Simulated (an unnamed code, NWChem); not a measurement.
Timings for SiH3S3Cl: LDA, CCSD(T) and more

SiH3S3Cl (SMILES S[Si](S)(S)Cl) has 8 atoms, and is taken here as neutral and with spin multiplicity 1. A run at the CCSD(T)/def2-TZVPP level (252 basis functions) finished in 2.3 min in the unnamed code, on 4 threads of an Arm Neoverse V1.

Neighbour distances: Si–Cl 2.05 Å, Si–S 2.12 Å, S–H 1.34 to 1.35 Å. Single points, run with the unnamed code. Hardware for each run: 4 threads of an Arm Neoverse V1.

Method     Basis                       Energy (hartree)  Correlation energy (hartree)  HOMO–LUMO gap (eV)  Dipole (D)  Wall time  Notes
LDA        def2-TZVPP (252 functions)  −1939.53191       –                             4.55                –           1.5 s
revPBE-D4  def2-TZVPP (252 functions)  −1945.95711       –                             4.67                –           2.6 s
B97M-V     def2-TZVPP (252 functions)  −1945.79919       –                             5.23                –           12 s
r²SCAN-D4  def2-TZVPP (252 functions)  −1946.16170       –                             5.17                1.18        6.5 s      also forces
HSE06-D4   def2-TZVPP (252 functions)  −1945.57965       –                             5.99                –           5.5 s
LC-ωPBE    def2-TZVPP (252 functions)  −1945.73080       –                             11.77               –           3.3 s
PBE0-D4    def2-TZVPP (252 functions)  −1945.61638       –                             6.77                –           4.6 s
B2PLYP     def2-TZVPP (252 functions)  −1945.65866       –                             –                   –           6.5 s      25 frozen orbitals
MP2        def2-QZVPP (440 functions)  −1943.96045       −0.91736                      –                   –           21 s       25 frozen orbitals
RPA@PBE    def2-TZVPP (252 functions)  −1944.33309       −1.41325                      –                   –           5.0 s      25 frozen orbitals
CCSD(T)    def2-TZVPP (252 functions)  −1943.93831       −0.95021                      –                   –           2.3 min    25 frozen orbitals

With matching settings and hardware, B2PLYP/def2-TZVPP took about 4.3 times as long as LDA/def2-TZVPP, RPA@PBE/def2-TZVPP about 3.3 times and CCSD(T)/def2-TZVPP about 90 times. No ratio to LDA/def2-TZVPP is drawn for r²SCAN-D4/def2-TZVPP or MP2/def2-QZVPP, since the runs differ in settings.

Neighbour distances: Si–Cl 2.05 Å, Si–S 2.12 Å, S–H 1.34 to 1.35 Å. Single points, run with NWChem 7.3.0. Each one ran with 1 thread of an AMD EPYC 9R45 (Zen 5).

Method   Basis                     Energy (hartree)  Correlation energy (hartree)  HOMO–LUMO gap (eV)  Dipole (D)  Notes
HF       def2-SVP (105 functions)  −1942.30489       –                             13.76               1.42        also forces
PBE0     def2-SVP (105 functions)  −1944.92143       –                             7.19                1.36        also forces
CCSD(T)  3-21G (71 functions)      −1933.51523       −0.31114                      –                   –           25 frozen orbitals

No ratio to HF/def2-SVP is drawn for PBE0/def2-SVP or CCSD(T)/3-21G, since the runs differ in settings.

The CCSD(T)/def2-TZVPP run was launched with:
    dft run in.yaml --threads 4 --pin off --events-out ev --progress --plain --max-ram 10444MiB

Each time is the wall time of a single run on a host shared with other jobs, which makes it rough. The unnamed code was a development build of December 2026, and later builds may differ in speed. Unless noted, its times include a search for a lower state from other starts. Results belong to these settings; their convergence is not shown here.
